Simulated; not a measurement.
# How long does RPA@PBE take for Ti2N2?

Ti2N2 has 4 atoms, and is taken here as neutral and with spin multiplicity 5, which need not be its ground state. A run at the RPA@PBE/def2-TZVP level (152 basis functions) took 13 s, on 4 threads of an Arm Neoverse V2, building on an earlier run. Every run below took under five minutes.

Neighbour distances: Ti–Ti 2.79 Å, Ti–N 1.82 Å. Single points, run with an electronic-structure code. Settings: def2-TZVP (152 functions); unrestricted; no search from other starts; started from an earlier run. Each run used 4 threads of an Arm Neoverse V2.

| Method | Energy (hartree) | Correlation energy (hartree) | Wall time | Notes |
| --- | --- | --- | --- | --- |
| PBE-D4 | −1807.86276 | – | 11 s |  |
| r²SCAN-D4 | −1808.28978 | – | 46 s |  |
| HF | −1805.65650 | – | 9.0 s |  |
| B3LYP-D4 | −1808.41876 | – | 13 s |  |
| PBE0-D4 | −1807.84993 | – | 14 s |  |
| ωB97M-V | −1808.20580 | – | 76 s |  |
| RPA@PBE | −1807.21777 | −1.74806 | 13 s | 12 frozen orbitals |

No ratio to PBE-D4 is drawn for the higher levels, because of a start from an earlier run. ⟨S²⟩ of the unrestricted determinant reaches 6.18, against 6.00 for a pure spin state.

The RPA@PBE run was launched with `dft run in.yaml --threads 4 --pin off --events-out ev --progress --plain --max-ram 3916MiB`.

Times are wall-clock times, each measured once on a host shared with other jobs, which makes it rough. The program was a development build of December 2026, and later builds may differ in speed. Results belong to these settings; their convergence is not shown here.
